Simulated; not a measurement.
# Timings for SiNH3: PBE, CCSDT(Q) and more

SiNH3 has 5 atoms, and is taken here as neutral and with spin multiplicity 3, which need not be its ground state. A run at the CCSDT(Q)/cc-pVDZ level (47 basis functions) finished in 53 s, on 1 thread of an Arm Neoverse V2. Every run below took under a minute.

Neighbour distances: N–H 1.01 to 1.11 Å. No bond of normal length joins NH3 and Si, which come within 2.04 Å. The geometry need not be a minimum. Single points, computed with an electronic-structure code. Settings: cc-pVDZ (47 functions). Hardware for each run: 1 thread of an Arm Neoverse V2.

| Method | Energy (hartree) | Correlation energy (hartree) | Dipole (D) | Wall time | Notes |
| --- | --- | --- | --- | --- | --- |
| PBE | −345.69355 | – | – | 6.5 s | unrestricted |
| r²SCAN | −345.85162 | – | 1.55 | 19 s | unrestricted; also forces |
| HF | −345.02451 | – | – | 1.4 s | unrestricted |
| B3LYP | −345.93368 | – | – | 9.5 s | unrestricted |
| HSE06 | −345.71577 | – | – | 10 s | unrestricted |
| r²SCANh | −345.84738 | – | – | 19 s | unrestricted |
| B2PLYP | −345.72807 | – | – | 4.9 s | 6 frozen orbitals; unrestricted |
| MP2 | −345.26425 | −0.23974 | – | 1.5 s | 6 frozen orbitals; unrestricted |
| RPA@PBE | −345.43668 | −0.43389 | – | 9.5 s | 6 frozen orbitals; unrestricted |
| SC-NEVPT2(4,4) | −345.26277 | – | – | 2.1 s | frozen core; restricted open-shell |
| CCSD(T) | −345.30471 | −0.28021 | – | 12 s | 6 frozen orbitals; unrestricted; also forces |
| CCSDT(Q) | −345.30597 | −0.28146 | – | 53 s | 6 frozen orbitals; unrestricted |

No ratio to PBE is drawn for the higher levels, because of different settings or searches for a lower state. CCSDT(Q) lies 1.26 millihartree below CCSD(T).

The CCSDT(Q) run was launched with `dft run in.yaml --threads 1 --pin off --events-out ev --progress --plain --max-ram 2393MiB`.

Each time is the wall time of a single run on a shared host, where other jobs can slow it. The program was a development build of December 2026, and later builds may differ in speed. Unless noted, its times include a search for a lower state from other starts. Results belong to these settings; their convergence is not shown here.
